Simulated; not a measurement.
How long does CCSD(T) take for Ag2F2?

Ag2F2 has 4 atoms, and is taken here with a charge of −1 and with spin multiplicity 4, which need not be its ground state. A run at the CCSD(T)/def2-SVPD level (114 basis functions) needed 2.9 min, on 4 threads of an Arm Neoverse V2, building on an earlier run.

Neighbour distances: Ag–F 2.08 Å. No bond of normal length joins AgF and AgF, which come within 9.05 Å. Single points, computed with an electronic-structure code. Settings: unrestricted; no search from other starts. Each run used 4 threads of an Arm Neoverse V2.

Method      Basis                       Energy (hartree)  Correlation energy (hartree)  Wall time  Notes
PBE-D4      def2-TZVPD (160 functions)  −493.59076        –                             2.5 s      core potential; started from an earlier run
revPBE-D4   def2-TZVPD (160 functions)  −493.80745        –                             2.9 s      core potential; started from an earlier run
B97M-V      def2-TZVPD (160 functions)  −493.64311        –                             8.0 s      core potential; started from an earlier run
r²SCAN-D4   def2-TZVPD (160 functions)  −493.76012        –                             4.9 s      core potential; started from an earlier run
HF          STO-3G (64 functions)       −10488.99109      –                             5.5 s
HSE06-D4    def2-TZVPD (160 functions)  −493.50478        –                             3.1 s      core potential; started from an earlier run
PBE0-D4     def2-TZVPD (160 functions)  −493.51082        –                             3.1 s      core potential; started from an earlier run
r²SCANh-D4  def2-TZVPD (160 functions)  −493.70242        –                             6.0 s      core potential; started from an earlier run
MP2         def2-TZVPD (160 functions)  −492.54547        −1.43234                      3.0 s      2 frozen orbitals; core potential; started from an earlier run
RPA@PBE     def2-TZVPD (160 functions)  −493.13518        −2.14490                      7.0 s      2 frozen orbitals; core potential; started from an earlier run
CCSD(T)     def2-SVPD (114 functions)   −491.90497        −1.09512                      2.9 min    2 frozen orbitals; core potential; started from an earlier run

No ratio to PBE-D4/def2-TZVPD is drawn for the higher levels, because of different settings or a start from an earlier run. The highest filled level lies above zero in at least one run, where the extra charge is then held only by the finite basis. The T1 diagnostic reaches 0.056, so coupled cluster is less dependable here than usual.

The CCSD(T)/def2-SVPD run was launched with:
    dft run in.yaml --threads 4 --pin off --events-out ev --progress --plain --max-ram 3916MiB

Each time is the wall time of a single run on a shared host, where other jobs can slow it. The times of the program are those of a development build of December 2026. Results belong to these settings; their convergence is not shown here.
